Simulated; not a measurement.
# GaH2SO2F: results and run times by method

GaH2SO2F has 7 atoms, and is taken here as neutral and with spin multiplicity 1. A run at the r²SCAN-D4/def2-SVP level (102 basis functions) finished in 6.0 s, on 1 thread of an Intel Xeon at 2.5 GHz (Skylake/Cascade Lake). Every run below took under ten seconds.

Neighbour distances include: Ga–S 2.63 Å, Ga–O 2.07 Å, S–F 1.77 Å, S–O 1.48 to 1.67 Å. No bond of normal length joins GaHSO2F and H, which come within 1.70 Å. Single points, computed with an electronic-structure code. Each run used 1 thread of an Intel Xeon at 2.5 GHz (Skylake/Cascade Lake).
- r²SCAN-D4 (def2-SVP, 102 functions; no search from other starts): 6.0 s; energy −2573.74991 hartree
- HF (STO-3G, 44 functions): 6.9 s; energy −2540.56622 hartree

No ratio is drawn from the two times, since the runs differ in settings.

The r²SCAN-D4/def2-SVP run was launched with `dft run input.yaml --threads 1 --pin off --max-ram 2610MiB --events-out events.jsonl --progress --plain --runs-dir runs`.

Times are wall-clock times, each measured once on a host shared with other jobs, which makes it rough. The program was a development build of December 2026, and later builds may differ in speed. Unless noted, its times include a search for a lower state from other starts. Results belong to these settings; their convergence is not shown here.
